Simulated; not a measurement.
# How long does HSE06 take for Ga16N16H6?

The system is a slab of composition Ga16N16H6. A run at the HSE06 level (38 atoms, 2×2×1 k mesh) took 99 s, on 8 threads of an Intel Xeon Platinum 8375C (Ice Lake).

Cell: 38 atoms, edges of 6.378, 5.185 and 25.206 Å, angles of 90°. Single points, computed with an electronic-structure code. Settings: no spin polarisation.
- PBE (plane waves to 420 eV with PAW; 3×4×1 mesh; also forces): 6.0 s on 8 threads of an AMD EPYC 9R45 (Zen 5); gap 1.88 eV, largest force 0.159 eV/Å
- r²SCAN (plane waves to 500 eV with PAW; 4×4×1 mesh; also forces): 1.8 min on 8 threads of an Arm Neoverse N1; gap 2.24 eV, largest force 0.404 eV/Å
- HSE06 (plane waves to 420 eV with PAW; 2×2×1 mesh): 99 s on 8 threads of an Intel Xeon Platinum 8375C (Ice Lake); gap 3.08 eV

No ratio to PBE is drawn for r²SCAN or HSE06, since the runs differ in hardware and settings.

The HSE06 run was launched with `dft run input.yaml --threads 8 --pin off --max-ram 15360MiB --backend cpu --events-out ev --progress --plain --runs-dir out`.

Each time is the wall time of a single run on a shared host, where other jobs can slow it. The program was a development build of December 2026, and later builds may differ in speed. Gaps lie between the cell's highest filled and lowest empty level on the k mesh. The results hold for the settings shown, and need not be converged.
